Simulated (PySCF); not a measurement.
# The cost of calculations on C3H5F3Si

C3H5F3Si (SMILES FCC(F)=C(F)[SiH3]) has 12 atoms, and is taken here as neutral and with spin multiplicity 1. An NMR calculation at the B3LYP/pcSseg-1 level (151 basis functions) finished in 14 s in PySCF, on 1 thread of an Arm Neoverse V1. Every run below took under a minute.

Neighbour distances include: Si–C 1.89 Å, C–F 1.34 to 1.37 Å, C–C 1.34 to 1.48 Å, Si–H 1.49 Å. NMR calculations, run with PySCF 2.14.0 (with in-house routines). Settings: pcSseg-1 (151 functions); density fitting. Each run used 1 thread of an Arm Neoverse V1.
- BP86: 20 s; mean C shielding 45.2 ppm, mean H shielding 26.57 ppm, HOMO–LUMO gap 4.64 eV
- PBE: 20 s; mean C shielding 45.7 ppm, mean H shielding 26.49 ppm, HOMO–LUMO gap 4.63 eV
- B3LYP: 14 s; mean C shielding 43.3 ppm, mean H shielding 26.78 ppm, HOMO–LUMO gap 6.42 eV
- LC-ωPBE: 24 s; mean C shielding 51.5 ppm, mean H shielding 26.74 ppm, HOMO–LUMO gap 11.79 eV
- PBE0: 13 s; mean C shielding 50.2 ppm, mean H shielding 26.63 ppm, HOMO–LUMO gap 6.86 eV

On like hardware and at like settings, PBE0 took about 0.67 times as long as PBE. A ratio under one can come from fewer iterations or a quieter host.

Times are wall-clock times, each measured once on a shared host, where other jobs can slow it. The results hold for the settings shown, and need not be converged.
